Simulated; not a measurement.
# The cost of calculations on BiOCl

The system is a crystal of composition BiOCl. A relaxation of cell and atoms at the r²SCAN+rVV10 level (6 atoms, 6×6×4 k mesh) finished in 2.1 min, on 2 threads of an Arm Neoverse V1.

Starting cell: 6 atoms, space group Pmmn, edges of 3.919, 4.249 and 8.773 Å, angles of 90°, 24.35 Å³ per atom. Relaxation of cell and atoms, run with an electronic-structure code. Further output: fields on a grid. Settings: plane waves to 500 eV with PAW; a 6×6×4 k mesh; no spin polarisation. r²SCAN+rVV10 took 2.1 min on 2 threads of an Arm Neoverse V1. Result: relaxed volume 23.19 Å³/atom, gap 2.67 eV.

Starting cell: 6 atoms, space group Pmmn, edges of 3.393, 3.909 and 8.562 Å, angles of 90°, 18.93 Å³ per atom. Relaxation of cell and atoms, computed with an electronic-structure code. Further output: fields on a grid. Settings: plane waves to 420 eV with PAW; a 6×6×4 k mesh; no spin polarisation. PBEsol took 98 s on 2 threads of an Arm Neoverse V1. Result: relaxed volume 24.35 Å³/atom, gap 2.45 eV.

The r²SCAN+rVV10 run was launched with `dft run input.yaml --threads 2 --pin off --max-ram 2211MiB --backend cpu --events-out ev --progress --plain --runs-dir out`.

Each time is the wall time of a single run on a shared host, where other jobs can slow it. The times of the program are those of a development build of December 2026. Gaps are read on the k mesh, which can miss the band edges. Results belong to these settings; their convergence is not shown here.
